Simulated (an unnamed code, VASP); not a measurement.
# The cost of calculations on AgGaS2

The system is a crystal of composition AgGaS2. A run at the HSE06 level (4 atoms, 6×6×4 k mesh) finished in 4.9 min in the unnamed code, on 2 threads of an Arm Neoverse N1.

Cell: 4 atoms, space group P-4m2, edges of 3.738, 3.738 and 6.139 Å, angles of 90°, 21.45 Å³ per atom. Single points with forces, stress and bands on a path, run with the unnamed code. Settings: no spin polarisation. Each run used 2 threads of an Arm Neoverse N1.

| Method | Basis | k mesh | Gap (eV) | Pressure (GPa) | Largest force (eV/Å) | Wall time | Notes |
| --- | --- | --- | --- | --- | --- | --- | --- |
| PBE | PAW, 420 eV | 8×8×4 | 0.70 | 2.0 | 0.235 | 21 s | also fields on a grid |
| r²SCAN | PAW, 500 eV | 8×8×4 | 1.13 | 0.0 | 0.004 | 28 s |  |
| HSE06 | PAW, 420 eV | 6×6×4 | 1.81 | 0.7 | 0.061 | 4.9 min |  |
| PBE0 | PAW, 420 eV | 6×6×4 | 2.47 | 0.5 | 0.082 | 4.9 min | also fields on a grid |

No ratio to PBE is drawn for r²SCAN, HSE06 or PBE0, since the runs differ in settings.

Starting cell: 4 atoms, space group P-4m2, edges of 3.797, 3.797 and 6.123 Å, angles of 90°, 22.07 Å³ per atom. Relaxation of cell and atoms, run with VASP 6.6.1. Settings: plane waves to 550 eV with PAW (Ag, Ga_d, S); a 6×6×4 k mesh; no spin polarisation; r²SCAN. Result: relaxed volume 21.42 Å³/atom, gap 1.11 eV.

r²SCAN includes a first relaxation with PBE.

The HSE06 run was launched with `dft run input.yaml --threads 2 --pin off --max-ram 2211MiB --backend cpu --events-out ev --progress --plain --runs-dir out`.

Each time is the wall time of a single run on a host shared with other jobs, which makes it rough. The times of the unnamed code are those of a development build of December 2026. Gaps are read on the k mesh, which can miss the band edges. The results hold for the settings shown, and need not be converged.
